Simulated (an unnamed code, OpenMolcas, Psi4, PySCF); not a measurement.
# HfF4: results and run times by method

HfF4 (SMILES [F][Hf]([F])([F])[F]) has 5 atoms, and is taken here as neutral and with spin multiplicity 1. A run at the CCSD(T)/def2-TZVPP level (180 basis functions) took 76 s in the unnamed code, on 4 threads of an Arm Neoverse V2.

Neighbour distances: Hf–F 1.90 Å. Single points, computed with the unnamed code. Each run used 4 threads of an Arm Neoverse V2.

| Method | Basis | Energy (hartree) | Correlation energy (hartree) | HOMO–LUMO gap (eV) | Wall time | Notes |
| --- | --- | --- | --- | --- | --- | --- |
| LDA | def2-TZVPP (180 functions) | −445.29392 | – | 8.52 | 0.65 s | core potential |
| revPBE-D4 | def2-TZVPP (180 functions) | −447.85286 | – | 8.52 | 1.1 s | core potential |
| B97M-V | def2-TZVPP (180 functions) | −447.79665 | – | 9.19 | 4.6 s | core potential |
| r²SCAN-D4 | def2-TZVPP (180 functions) | −447.80081 | – | 9.42 | 2.7 s | core potential; also forces |
| HF | ANO-RCC-VTZP (224 functions) | −15473.53677 | – | – | 5.5 s |  |
| HSE06-D4 | def2-TZVPP (180 functions) | −447.52275 | – | 10.51 | 1.5 s | core potential |
| LC-ωPBE | def2-TZVPP (180 functions) | −447.74242 | – | 16.00 | 1.4 s | core potential |
| PBE0-D4 | def2-TZVPP (180 functions) | −447.53995 | – | 11.27 | 1.3 s | core potential |
| B2PLYP | def2-TZVPP (180 functions) | −447.63040 | – | – | 2.8 s | 4 frozen orbitals; core potential |
| MP2 | def2-QZVPP (309 functions) | −447.26336 | −1.46611 | – | 5.5 s | 4 frozen orbitals; core potential |
| RPA@PBE | def2-TZVPP (180 functions) | −447.62384 | −1.93606 | – | 3.1 s | 4 frozen orbitals; core potential |
| CCSD(T) | def2-TZVPP (180 functions) | −447.12725 | −1.34983 | – | 76 s | 4 frozen orbitals; core potential |

At the same numerical settings on the same kind of machine, B2PLYP/def2-TZVPP took about 2.4 times as long as revPBE-D4/def2-TZVPP, RPA@PBE/def2-TZVPP about 2.7 times and CCSD(T)/def2-TZVPP about 66 times. No ratio to revPBE-D4/def2-TZVPP is drawn for r²SCAN-D4/def2-TZVPP or MP2/def2-QZVPP, since the runs differ in settings.

Neighbour distances: Hf–F 1.90 Å. Single points, computed with Psi4 1.11. Settings: def2-SVP (88 functions); core potential. Each one ran with 1 thread of an Intel Xeon at 2.5 GHz (Skylake/Cascade Lake).

| Method | Energy (hartree) | Correlation energy (hartree) | HOMO–LUMO gap (eV) | Notes |
| --- | --- | --- | --- | --- |
| BLYP | −447.38358 | – | 8.20 | also forces |
| r²SCAN | −447.28105 | – | 9.21 | also forces |
| HF | −445.24779 | – | 19.00 | also forces |
| M06-2X | −447.17301 | – | 13.62 | also forces |
| MP2 | −446.21831 | −0.97052 | – | 4 frozen orbitals |
| CCSD(T) | −446.23528 | −0.98750 | – | 4 frozen orbitals |

MP2 gives 98 % of the correlation energy of CCSD(T).

The geometry is the same as just above. Single points, computed with PySCF 2.14.0. Settings: def2-SVP (88 functions); core potential. Each one ran with 1 thread of an Arm Neoverse V2.

| Method | Energy (hartree) | Correlation energy (hartree) | HOMO–LUMO gap (eV) | Notes |
| --- | --- | --- | --- | --- |
| PBE | −447.07341 | – | 8.38 |  |
| r²SCAN | −447.28070 | – | 9.21 |  |
| PBE0 | −447.02574 | – | 11.23 |  |
| B2PLYP | −447.00358 | – | – | 4 frozen orbitals |
| CCSD(T) | −446.23508 | −0.98752 | – | 4 frozen orbitals |

The geometry is the same as just above. Single points, computed with OpenMolcas 26.06. Settings: def2-SVP (88 functions); core potential. Each one ran with 1 thread of an AMD EPYC 7R13 (Zen 3).

| Method | Energy (hartree) | Correlation energy (hartree) | HOMO–LUMO gap (eV) | Notes |
| --- | --- | --- | --- | --- |
| PBE | −447.07341 | – | 8.38 | also forces |
| r²SCAN | −447.28067 | – | 9.21 | also forces |
| HF | −445.24756 | – | 19.00 | also forces |
| PBE0 | −447.02574 | – | 11.23 | also forces |
| B2PLYP | −447.00358 | – | – | 4 frozen orbitals |
| MP2 | −446.21811 | −0.97055 | – | 4 frozen orbitals |

The CCSD(T)/def2-TZVPP run was launched with `dft run in.yaml --threads 4 --pin off --events-out ev --progress --plain --max-ram 10444MiB`.

Each time is the wall time of a single run on a shared host, where other jobs can slow it. The times of the unnamed code are those of a development build of December 2026. Unless noted, its times include a search for a lower state from other starts. The results hold for the settings shown, and need not be converged.
